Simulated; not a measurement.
# What PBE and MP2 cost for Sn26H30

Sn26H30 has 56 atoms, and is taken here as neutral and with spin multiplicity 1. A run at the MP2/def2-SVP level (826 basis functions) took 18 s, on one NVIDIA H100 GPU and 11 threads of an AMD EPYC 7R13 (Zen 3), building on an earlier run.

Neighbour distances: Sn–Sn 2.82 to 2.83 Å, Sn–H 1.74 to 1.75 Å. Single points, computed with an electronic-structure code. Settings: no search from other starts; core potential; started from an earlier run. Each one ran with one NVIDIA H100 GPU and 11 threads of an AMD EPYC 7R13 (Zen 3).

| Method | Basis | Energy (hartree) | Correlation energy (hartree) | HOMO–LUMO gap (eV) | Wall time | Notes |
| --- | --- | --- | --- | --- | --- | --- |
| PBE-D4 | def2-TZVP (1480 functions) | −5590.67680 | – | 2.63 | 11 s | density fitting |
| r²SCAN-D4 | def2-SVP (826 functions) | −5592.61304 | – | 3.06 | 8.0 s | density fitting |
| PBE0-D4 | def2-TZVP (1480 functions) | −5590.95946 | – | 4.13 | 17 s | density fitting |
| MP2 | def2-SVP (826 functions) | −5567.97465 | −2.89629 | – | 18 s | 104 frozen orbitals |

No ratio to PBE-D4/def2-TZVP is drawn for r²SCAN-D4/def2-SVP, PBE0-D4/def2-TZVP or MP2/def2-SVP, because of different settings or a start from an earlier run.

The MP2/def2-SVP run was launched with `dft run in.yaml --threads 11 --pin off --events-out ev --progress --plain --max-ram 174080MiB --backend cuda --devices 0, --max-vram 75GiB`.

Times are wall-clock times, each measured once on a host shared with other jobs, which makes it rough. The times of the program are those of a development build of December 2026. Results belong to these settings; their convergence is not shown here.
